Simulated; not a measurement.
# Ca3Si at 10 levels of theory: results, times and hardware

Ca3Si has 4 atoms, and is taken here as neutral and with spin multiplicity 1. A run at the CCSD(T)/def2-TZVPP level (150 basis functions) took 34 s, on 4 threads of an Arm Neoverse V1, building on an earlier run.

Neighbour distances: Ca–Ca 3.66 to 3.67 Å, Ca–Si 2.71 Å. Single points, computed with an electronic-structure code. Settings: no search from other starts; started from an earlier run. Each run used 4 threads of an Arm Neoverse V1.

| Method | Basis | Energy (hartree) | Correlation energy (hartree) | HOMO–LUMO gap (eV) | Dipole (D) | Wall time | Notes |
| --- | --- | --- | --- | --- | --- | --- | --- |
| BLYP-D4 | def2-TZVP (145 functions) | −2322.23771 | – | 0.58 | – | 2.3 s |  |
| PBE-D4 | def2-TZVP (145 functions) | −2321.41673 | – | 0.61 | – | 2.2 s |  |
| r²SCAN-D4 | def2-TZVP (145 functions) | −2322.06754 | – | 0.74 | 4.12 | 6.5 s | also forces |
| CAM-B3LYP-D4 | def2-TZVP (145 functions) | −2322.27052 | – | 2.99 | – | 3.9 s |  |
| PBE0-D4 | def2-TZVP (145 functions) | −2321.56175 | – | 1.57 | – | 3.4 s |  |
| ωB97X-V | def2-TZVP (145 functions) | −2321.85108 | – | 4.17 | – | 11 s |  |
| PBE-QIDH | def2-TZVP (145 functions) | −2321.16086 | – | – | – | 5.5 s | 20 frozen orbitals |
| MP2 | def2-TZVP (145 functions) | −2319.90254 | −0.77592 | – | – | 2.9 s | 20 frozen orbitals |
| RPA@PBE | def2-TZVP (145 functions) | −2320.28182 | −1.21915 | – | – | 4.3 s | 20 frozen orbitals |
| CCSD(T) | def2-TZVPP (150 functions) | −2319.97867 | −0.85201 | – | – | 34 s | 20 frozen orbitals |

No ratio to PBE-D4/def2-TZVP is drawn for the higher levels, because of different settings or a start from an earlier run.

The CCSD(T)/def2-TZVPP run was launched with `dft run in.yaml --threads 4 --pin off --events-out ev --progress --plain --max-ram 3916MiB`.

Times are wall-clock times, each measured once on a shared host, where other jobs can slow it. The program was a development build of December 2026, and later builds may differ in speed. The results hold for the settings shown, and need not be converged.
